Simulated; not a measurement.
# The cost of calculations on C2H6F2INZr

C2H6F2INZr has 13 atoms, and is taken here as neutral and with spin multiplicity 3, which need not be its ground state. A run at the B97/def2-TZVPD level (344 basis functions) needed 17 s, on one NVIDIA H100 GPU and 2 threads of an AMD EPYC 7R13 (Zen 3). Every run below took under a minute.

Neighbour distances include: Zr–I 2.38 Å, Zr–F 1.88 to 1.90 Å, Zr–N 1.80 Å, Zr–C 2.94 to 3.11 Å. No bond of normal length joins C2H4F2INZr, H and H, which come within 1.40 Å. The geometry need not be a minimum. Single point with forces, computed with an electronic-structure code. Settings: def2-TZVPD (344 functions); unrestricted; core potential. B97 took 17 s on one NVIDIA H100 GPU and 2 threads of an AMD EPYC 7R13 (Zen 3). Result: energy −678.92400 hartree, dipole 3.95 D.

Another geometry was used too. Neighbour distances include: Zr–I 2.74 Å, Zr–F 1.90 Å, Zr–N 1.99 Å, Zr–C 3.03 Å. Single point with forces, run with an electronic-structure code. Settings: def2-TZVP (281 functions); unrestricted; core potential. SVWN5 took 53 s on one NVIDIA H100 GPU and 2 threads of an AMD EPYC 7R13 (Zen 3). Result: energy −676.32882 hartree, dipole 5.75 D.

The B97/def2-TZVPD run was launched with `dft run in.yaml --threads 2 --pin off --events-out ev --progress --plain --max-ram 22528MiB --backend cuda --devices 0, --max-vram 18GiB`.

Each time is the wall time of a single run on a host shared with other jobs, which makes it rough. Other jobs may have used the GPU too. The times of the program are those of a development build of December 2026. Unless noted, its times include a search for a lower state from other starts. The results hold for the settings shown, and need not be converged.
